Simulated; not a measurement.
# Timings for Ba2V3Tl5O12: PBE and r²SCAN

The system is a periodic cell of composition Ba2V3Tl5O12. A run at the r²SCAN level (22 atoms, 4×4×4 k mesh) took 2.5 min, on 3 threads of an Arm Neoverse V2. Every run below took under five minutes.

Cell: 22 atoms, space group P-42m, edges of 10.975, 10.975 and 6.604 Å, angles of 90°, 36.15 Å³ per atom. Single points with forces and stress, run with an electronic-structure code. Settings: no spin polarisation.

| Method | Basis | k mesh | Gap (eV) | Pressure (GPa) | Largest force (eV/Å) | Wall time | Hardware |
| --- | --- | --- | --- | --- | --- | --- | --- |
| PBE | PAW, 420 eV | 2×2×4 | 2.50 | 0.0 | 0.004 | 17 s | 5 threads, Arm Neoverse V2 |
| r²SCAN | PAW, 500 eV | 4×4×4 | 2.80 | −1.1 | 0.413 | 2.5 min | 3 threads, Arm Neoverse V2 |

No cost ratio is given, since the runs differ in hardware and settings.

The r²SCAN run was launched with `dft run input.yaml --threads 3 --pin off --max-ram 10752MiB --backend cpu --events-out ev --progress --plain --runs-dir out`.

Each time is the wall time of a single run on a host shared with other jobs, which makes it rough. The times of the program are those of a development build of December 2026. Gaps are read on the k mesh, which can miss the band edges. Results belong to these settings; their convergence is not shown here.
